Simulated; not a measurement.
How long does CCSD(T) take for C3H9AlF2O?

C3H9AlF2O (SMILES C[O+](C)[AlH2-][CH](F)F) has 16 atoms, and is taken here as neutral and with spin multiplicity 1. A run at the CCSD(T)/def2-SVP level (147 basis functions) took 37 s, on 4 threads of an Arm Neoverse V1.

Neighbour distances include: Al–O 1.98 Å, Al–C 2.03 Å, C–F 1.40 Å, C–O 1.44 Å. Single points, computed with an electronic-structure code. Hardware for each run: 4 threads of an Arm Neoverse V1.

Method   Basis                       Energy (hartree)  Correlation energy (hartree)  Wall time  Notes
MP2      def2-TZVPP (354 functions)  −636.00715        −1.34996                      9.9 s      11 frozen orbitals
CCSD(T)  def2-SVP (147 functions)    −635.24809        −1.14573                      37 s       11 frozen orbitals

No cost ratio is given, since the runs differ in settings.

Another geometry was used too. Neighbour distances include: Al–O 1.88 Å, Al–C 2.07 Å, C–F 1.38 to 1.42 Å, C–O 1.41 Å. Single point, run with an electronic-structure code. Settings: def2-SVP (147 functions); no search from other starts. r²SCAN-D4 took 2.1 s on 4 threads of an Arm Neoverse V1. Result: energy −636.43233 hartree.

The CCSD(T)/def2-SVP run was launched with:
    dft run input.yaml --threads 4 --pin off --max-ram 7830MiB --events-out events.jsonl --progress --plain --runs-dir runs

Times are wall-clock times, each measured once on a shared host, where other jobs can slow it. The program was a development build of December 2026, and later builds may differ in speed. Unless noted, its times include a search for a lower state from other starts. The results hold for the settings shown, and need not be converged.
